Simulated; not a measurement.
# What r²SCAN and CCSD(T) cost for C6H3F

C6H3F (SMILES C#CC(C#C)=CF) has 10 atoms, and is taken here as neutral and with spin multiplicity 1. A run at the CCSD(T)/def2-SVP level (113 basis functions) finished in 17 s, on 2 threads of an Intel Xeon at 2.7 GHz. Every run below took under a minute.

Neighbour distances: C–F 1.32 Å, C–C 1.22 to 1.43 Å, C–H 1.07 to 1.09 Å. Single points, run with an electronic-structure code. Each run used 2 threads of an Intel Xeon at 2.7 GHz.
- MP2 (def2-TZVPP, 259 functions; 7 frozen orbitals): 9.6 s; energy −329.50720 hartree, correlation energy −1.15462 hartree
- CCSD(T) (def2-SVP, 113 functions; 7 frozen orbitals): 17 s; energy −328.98084 hartree, correlation energy −1.00952 hartree

No ratio is drawn from the two times, since the runs differ in settings.

Another geometry was used too. Neighbour distances: C–F 1.34 Å, C–C 1.20 to 1.42 Å, C–H 1.05 to 1.08 Å. Single point, run with an electronic-structure code. Settings: def2-SVP (113 functions); no search from other starts. r²SCAN-D4 took 1.6 s on 2 threads of an Intel Xeon at 2.7 GHz. Result: energy −329.67627 hartree.

The CCSD(T)/def2-SVP run was launched with `dft run input.yaml --threads 2 --pin off --max-ram 4350MiB --events-out events.jsonl --progress --plain --runs-dir runs`.

Times are wall-clock times, each measured once on a shared host, where other jobs can slow it. The program was a development build of December 2026, and later builds may differ in speed. Unless noted, its times include a search for a lower state from other starts. The results hold for the settings shown, and need not be converged.
